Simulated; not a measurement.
# CHOS: results and run times by method

CHOS has 4 atoms, and is taken here with a charge of −1 and with spin multiplicity 1. A run at the CCSD(T)/def2-TZVPPD level (145 basis functions) needed 15 s, on 2 threads of an Arm Neoverse V1. Every run below took under a minute.

Neighbour distances: C–O 1.14 Å, S–H 1.34 Å. No bond of normal length joins CO and HS, which come within 2.81 Å. Single points, computed with an electronic-structure code. Settings: def2-TZVPPD (145 functions). Each one ran with 2 threads of an Arm Neoverse V1.
- PBE-D4: 1.2 s; energy −511.91387 hartree
- r²SCAN-D4: 2.6 s; energy −512.11837 hartree
- B3LYP-D4: 1.8 s; energy −512.23485 hartree
- PBE0-D4: 1.6 s; energy −511.93739 hartree, HOMO–LUMO gap 4.53 eV
- ωB97M-V: 4.8 s; energy −512.15629 hartree
- CCSD(T) (7 frozen orbitals): 15 s; energy −511.52729 hartree, correlation energy −0.60647 hartree

On like hardware and at like settings, r²SCAN-D4 took about 2.2 times as long as PBE-D4, ωB97M-V about 4.0 times and CCSD(T) about 12 times.

The CCSD(T) run was launched with `dft run in.yaml --threads 2 --pin off --events-out ev --progress --plain --max-ram 4352MiB`.

Times are wall-clock times, each measured once on a host shared with other jobs, which makes it rough. The program was a development build of December 2026, and later builds may differ in speed. Unless noted, its times include a search for a lower state from other starts. The results hold for the settings shown, and need not be converged.
